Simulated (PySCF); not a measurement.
# Timings for C5H13NSi4: ωB97X-D and PBE0

C5H13NSi4 (SMILES [SiH3][SiH2][SiH2][SiH2]c1ccccn1) has 23 atoms, and is taken here as neutral and with spin multiplicity 1. An NMR calculation at the PBE0/pcSseg-1 level (263 basis functions) finished in 70 s in PySCF, on 1 thread of an Arm Neoverse V1. Every run below took under five minutes.

Neighbour distances include: Si–Si 2.35 Å, Si–C 1.90 Å, C–N 1.33 to 1.34 Å, C–C 1.39 to 1.40 Å. NMR calculations, computed with PySCF 2.14.0 (with in-house routines). Settings: pcSseg-1 (263 functions); density fitting. Each run used 1 thread of an Arm Neoverse V1.
- PBE0 (also field gradients): 70 s; mean C shielding 38.6 ppm, mean H shielding 26.15 ppm, HOMO–LUMO gap 6.03 eV
- ωB97X-D: 1.7 min; mean C shielding 37.7 ppm, mean H shielding 26.29 ppm, HOMO–LUMO gap 9.58 eV

No cost ratio is given, since the runs differ in settings.

Each time is the wall time of a single run on a host shared with other jobs, which makes it rough. Results belong to these settings; their convergence is not shown here.
